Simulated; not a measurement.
# ThCuTlSe3 at 2 levels of theory: results, times and hardware

The system is a crystal of composition ThCuTlSe3. A run at the r²SCAN level (12 atoms, 7×7×3 k mesh) took 81 s, on 1 thread of an AMD EPYC 9R45 (Zen 5). Every run below took under five minutes.

Cell: 12 atoms, space group Cmcm, edges of 7.410, 7.410 and 10.848 Å, angles of 90°, 90° and 147.3°, 26.79 Å³ per atom. Single points with forces, stress, populations and field gradients, computed with an electronic-structure code. Settings: a 7×7×3 k mesh; no spin polarisation. Each run used 1 thread of an AMD EPYC 9R45 (Zen 5).
- PBE (plane waves to 420 eV with PAW): 38 s; gap 1.62 eV, pressure 1.8 GPa, largest force 0.012 eV/Å
- r²SCAN (plane waves to 500 eV with PAW; also fields on a grid): 81 s; gap 1.91 eV, pressure 1.1 GPa, largest force 0.104 eV/Å

No ratio is drawn from the two times, since the runs differ in settings.

The r²SCAN run was launched with `dft run input.yaml --threads 1 --pin off --max-ram 3072MiB --backend cpu --events-out ev --progress --plain --runs-dir out`.

Times are wall-clock times, each measured once on a host shared with other jobs, which makes it rough. The program was a development build of December 2026, and later builds may differ in speed. Gaps are read on the k mesh, which can miss the band edges. Results belong to these settings; their convergence is not shown here.
